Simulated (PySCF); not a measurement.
# C7H12Si at 2 levels of theory: results, times and hardware

C7H12Si (SMILES [SiH3]C12C=CC(CC1)C2) has 20 atoms, and is taken here as neutral and with spin multiplicity 1. A run at the B3LYP/def2-SVP level (176 basis functions) took 17 s in PySCF, on 1 thread of an Arm Neoverse V1. Every run below took under a minute.

Neighbour distances: Si–C 1.89 Å, C–C 1.33 to 1.55 Å, Si–H 1.46 Å, C–H 1.08 to 1.09 Å. NMR calculation, run with PySCF 2.14.0 (with in-house routines). Settings: pcSseg-1 (203 functions); density fitting; continuum solvent, acetonitrile. mPW1PW91 took 39 s on 1 thread of an Arm Neoverse V1. Result: mean C shielding 116.0 ppm, mean H shielding 28.75 ppm, HOMO–LUMO gap 7.31 eV.

The geometry is the same as above. Single point, computed with PySCF 2.14.0 (with in-house routines). Settings: def2-SVP (176 functions); density fitting; continuum solvent, acetonitrile. B3LYP took 17 s on 1 thread of an Arm Neoverse V1. Result: energy −563.14751 hartree, HOMO–LUMO gap 6.93 eV, dipole 0.97 D.

Each time is the wall time of a single run on a host shared with other jobs, which makes it rough. Results belong to these settings; their convergence is not shown here.
